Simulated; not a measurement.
What r²SCAN and HSE06 cost for Si96C95

The system is a supercell of composition Si96C95 with a charge of −3 per cell. A run at the HSE06 level (191 atoms, 1×1×1 shifted k mesh) took 4.1 min, on one NVIDIA GB300 GPU and 8 threads of an Arm Neoverse V2. Every run below took under five minutes.

Cell: 191 atoms, edges of 12.312, 15.994 and 10.076 Å, angles of 90°, 10.39 Å³ per atom. Single points with forces, populations and analysis of states, computed with an electronic-structure code. Settings: a 1×1×1 shifted k mesh; spin-polarised; symmetry off. Each one ran with one NVIDIA GB300 GPU and 8 threads of an Arm Neoverse V2.

Method  Basis        Gap (eV)  Largest force (eV/Å)  Net moment (μB)  Wall time
r²SCAN  PAW, 500 eV  0.73      0.252                 1.00             24 s
HSE06   PAW, 420 eV  –         0.206                 –                4.1 min

No ratio is drawn from the two times, since the runs differ in settings. At one k point in this cell, the results of HSE06 may be off.

The HSE06 run was launched with:
    dft run in.yaml --threads 8 --pin off --max-ram 118750MiB --runs-dir r --events-out ev --progress --plain --backend cuda --devices 0,

Times are wall-clock times, each measured once on a shared host, where other jobs can slow it. Other jobs may have used the GPU too. The times of the program are those of a development build of December 2026. With spin, its times can include a search for a lower state. Gaps lie between the cell's highest filled and lowest empty level on the k mesh. Results belong to these settings; their convergence is not shown here.
